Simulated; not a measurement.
# The cost of calculations on C11H22Se

C11H22Se (SMILES C=CCCCCCCCCC[SeH]) has 34 atoms, and is taken here as neutral and with spin multiplicity 3, which need not be its ground state. A run at the PBE0-D4/def2-SVP level (296 basis functions) needed 27 s, on 4 threads of an Arm Neoverse V1.

Neighbour distances: C–Se 1.98 Å, C–C 1.34 to 1.54 Å, Se–H 1.49 Å, C–H 1.10 to 1.11 Å. Single points, computed with an electronic-structure code. Settings: def2-SVP (296 functions); unrestricted; no search from other starts. Each one ran with 4 threads of an Arm Neoverse V1.
- PBE-D4 (started from an earlier run): 11 s; energy −2832.23733 hartree
- PBE0-D4: 27 s; energy −2832.39604 hartree

No cost ratio is given, since the runs differ in settings.

The PBE0-D4 run was launched with `dft run in.yaml --threads 4 --pin off --events-out ev --progress --plain --max-ram 6963MiB`.

Each time is the wall time of a single run on a host shared with other jobs, which makes it rough. The times of the program are those of a development build of December 2026. The results hold for the settings shown, and need not be converged.
